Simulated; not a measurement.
# The cost of calculations on CH7FO3Si3

CH7FO3Si3 (SMILES C[SiH]1O[SiH2]O[SiH](F)O1) has 15 atoms, and is taken here as neutral and with spin multiplicity 1. A run at the CCSD(T)/def2-SVP level (159 basis functions) needed 52 s, on 4 threads of an Arm Neoverse V1. Every run below took under a minute.

Neighbour distances include: Si–F 1.62 Å, Si–O 1.65 to 1.68 Å, Si–C 1.86 Å, Si–H 1.47 to 1.48 Å. Single points, run with an electronic-structure code. Each run used 4 threads of an Arm Neoverse V1.

| Method | Basis | Energy (hartree) | Correlation energy (hartree) | Wall time | Notes |
| --- | --- | --- | --- | --- | --- |
| MP2 | def2-TZVPP (379 functions) | −1234.85591 | −1.46622 | 13 s | 20 frozen orbitals |
| CCSD(T) | def2-SVP (159 functions) | −1233.81526 | −1.22452 | 52 s | 20 frozen orbitals |

No cost ratio is given, since the runs differ in settings.

Another geometry was used too. Neighbour distances include: Si–F 1.60 Å, Si–O 1.61 to 1.64 Å, Si–C 1.89 Å, Si–H 1.44 to 1.46 Å. Single point, run with an electronic-structure code. Settings: def2-SVP (159 functions); no search from other starts. r²SCAN-D4 took 2.7 s on 4 threads of an Arm Neoverse V1. Result: energy −1235.85026 hartree.

The CCSD(T)/def2-SVP run was launched with `dft run input.yaml --threads 4 --pin off --max-ram 7830MiB --events-out events.jsonl --progress --plain --runs-dir runs`.

Each time is the wall time of a single run on a host shared with other jobs, which makes it rough. The program was a development build of December 2026, and later builds may differ in speed. Unless noted, its times include a search for a lower state from other starts. Results belong to these settings; their convergence is not shown here.
